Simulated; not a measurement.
# What PBE and HSE06 cost for Si24O46

The system is a supercell of composition Si24O46 with a charge of +1 per cell. A run at the HSE06 level (70 atoms, 1×1×1 k mesh) finished in 78 s, on 8 threads of an Intel Xeon Platinum 8488C (Sapphire Rapids), building on an earlier run. Every run below took under five minutes.

Cell: 70 atoms, edges of 10.042, 10.042 and 11.019 Å, angles of 90°, 90° and 120°, 13.75 Å³ per atom. Single points with forces, computed with an electronic-structure code. Settings: a 1×1×1 k mesh; spin-polarised; total moment held. Hardware for each run: 8 threads of an Intel Xeon Platinum 8488C (Sapphire Rapids).

| Method | Basis | Gap (eV) | Largest force (eV/Å) | Net moment (μB) | Wall time | Notes |
| --- | --- | --- | --- | --- | --- | --- |
| PBE | PAW (an earlier set), 420 eV | 1.11 | 0.015 | 1.00 | 2.7 s | started from an earlier run |
| r²SCAN | PAW (an earlier set), 500 eV | 1.72 | 0.516 | 1.00 | 14 s |  |
| HSE06 | PAW (an earlier set), 420 eV | 2.23 | 0.677 | 1.00 | 78 s | started from an earlier run; also populations, field gradients and analysis of states |

No ratio to PBE is drawn for r²SCAN or HSE06, since the runs differ in settings. The gap is 1.12 eV wider with HSE06 than with PBE.

The HSE06 run was launched with `dft run input.yaml --threads 8 --pin off --max-ram 19783MiB --backend cpu --events-out ev --progress --plain --runs-dir out`.

Times are wall-clock times, each measured once on a shared host, where other jobs can slow it. The program was a development build of December 2026, and later builds may differ in speed. With spin, its times can include a search for a lower state. Gaps lie between the cell's highest filled and lowest empty level on the k mesh. The 1×1×1 mesh is coarse, and a denser one would cost more. The results hold for the settings shown, and need not be converged.
